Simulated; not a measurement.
# How long does CCSD(T) take for SnSiNHCl?

SnSiNHCl (SMILES [Cl][Sn]1=[Si][NH]1) has 5 atoms, and is taken here as neutral and with spin multiplicity 2. A run at the CCSD(T)/def2-SVP level (81 basis functions) took 22 s, on 1 thread of an Intel Xeon at 2.7 GHz. Every run below took under a minute.

Neighbour distances include: Sn–Cl 2.42 Å, Sn–Si 2.87 Å, Sn–N 2.24 Å, Si–N 1.65 Å. Single points, computed with an electronic-structure code. Settings: unrestricted; core potential. Each one ran with 1 thread of an Intel Xeon at 2.7 GHz.
- PBE0 (def2-TZVPD, 191 functions; also forces): 21 s; energy −1019.11314 hartree, dipole 3.52 D
- MP2 (def2-TZVPP, 179 functions; 15 frozen orbitals): 18 s; energy −1017.69872 hartree, correlation energy −0.78950 hartree
- CCSD(T) (def2-SVP, 81 functions; 15 frozen orbitals): 22 s; energy −1017.08431 hartree, correlation energy −0.51489 hartree

No ratio to PBE0/def2-TZVPD is drawn for MP2/def2-TZVPP or CCSD(T)/def2-SVP, since the runs differ in settings.

Another geometry was used too. Neighbour distances include: Sn–Cl 2.42 Å, Sn–Si 2.67 Å, Sn–N 2.31 Å, Si–N 1.66 Å. Single point, computed with an electronic-structure code. Settings: def2-SVP (81 functions); unrestricted; no search from other starts; core potential. r²SCAN-D4 took 4.8 s on 1 thread of an Intel Xeon at 2.7 GHz. Result: energy −1019.09934 hartree.

The CCSD(T)/def2-SVP run was launched with `dft run input.yaml --threads 1 --pin off --max-ram 2610MiB --events-out events.jsonl --progress --plain --runs-dir runs`.

Times are wall-clock times, each measured once on a shared host, where other jobs can slow it. The program was a development build of December 2026, and later builds may differ in speed. Unless noted, its times include a search for a lower state from other starts. Results belong to these settings; their convergence is not shown here.
